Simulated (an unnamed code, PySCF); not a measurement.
# What BLYP cost for C2H6N2Si

C2H6N2Si (SMILES N#CC[SiH2]N) has 11 atoms, and is taken here as neutral and with spin multiplicity 1.

Neighbour distances include: Si–N 1.72 Å, Si–C 1.92 Å, C–N 1.15 Å, C–C 1.42 Å. NMR calculations with field gradients, computed with PySCF 2.14.0 (with in-house routines). Settings: pcSseg-1 (122 functions); density fitting. Each run used 1 thread of an Arm Neoverse V1.
- BLYP: 14 s; mean C shielding 119.2 ppm, mean H shielding 29.42 ppm, HOMO–LUMO gap 5.71 eV
- PBE0: 8.7 s; mean C shielding 125.6 ppm, mean H shielding 29.34 ppm, HOMO–LUMO gap 8.07 eV

No ratio is drawn from the two times, since the runs differ in settings.

Another geometry was used too. Neighbour distances include: Si–N 1.72 Å, Si–C 1.92 Å, C–N 1.14 Å, C–C 1.42 Å. Single point, run with PySCF 2.14.0. Settings: def2-SVPD (152 functions). G₀W₀@TPSSh took 2.7 min on 1 thread of an Arm Neoverse V1. Result: HOMO–LUMO gap 11.28 eV.

The GW gap is that between quasiparticle levels.

The geometry is the same as just above. Single point, computed with the unnamed code. Settings: cc-pVQZ (459 functions), RPA@PBE (9 frozen orbitals), on 4 threads of an Intel Xeon Platinum 8259CL (Cascade Lake). Result: energy −478.62139 hartree, correlation energy −1.48472 hartree.

The RPA@PBE/cc-pVQZ run was launched with `dft run input.yaml --threads 4 --pin off --max-ram 10800MiB --backend cpu --events-out ev --progress --plain --runs-dir out`.

Times are wall-clock times, each measured once on a shared host, where other jobs can slow it. The unnamed code was a development build of December 2026. Results belong to these settings; their convergence is not shown here.
